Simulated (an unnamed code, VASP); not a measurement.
# Cs2PdP2 at 2 levels of theory: results, times and hardware

The system is a crystal of composition Cs2PdP2. A relaxation of cell and atoms at the r²SCAN+rVV10 level (5 atoms, 6×6×6 k mesh) needed 2.2 h in VASP, with 1 MPI rank on an Intel Xeon.

Starting cell: 5 atoms, space group Immm, edges of 6.671 Å, angles of 143.7°, 119.4° and 72.7°, 30.05 Å³ per atom. Relaxation of cell and atoms, computed with VASP 6.6.1. Settings: plane waves to 550 eV with PAW (Cs_sv, P, Pd); a 6×6×6 k mesh; no spin polarisation. r²SCAN+rVV10 took 2.2 h with 1 MPI rank on an Intel Xeon. Result: relaxed volume 30.86 Å³/atom, no gap.

The time of r²SCAN+rVV10 includes a first relaxation with PBE, which took 29 min.

Starting cell: 5 atoms, space group Immm, edges of 6.769 Å, angles of 145.7°, 108.5° and 81.7°, 32.30 Å³ per atom. Relaxation of cell and atoms, run with the unnamed code. Settings: plane waves to 420 eV with PAW; a 6×6×6 k mesh; no spin polarisation; PBEsol on 2 threads of an Arm Neoverse V2. Result: relaxed volume 30.05 Å³/atom, no gap.

Each step of the r²SCAN+rVV10 run was launched with `mpirun -np 1 vasp_std > vasp.out`.

Times are wall-clock times, each measured once on a shared host, where other jobs can slow it. Results belong to these settings; their convergence is not shown here.
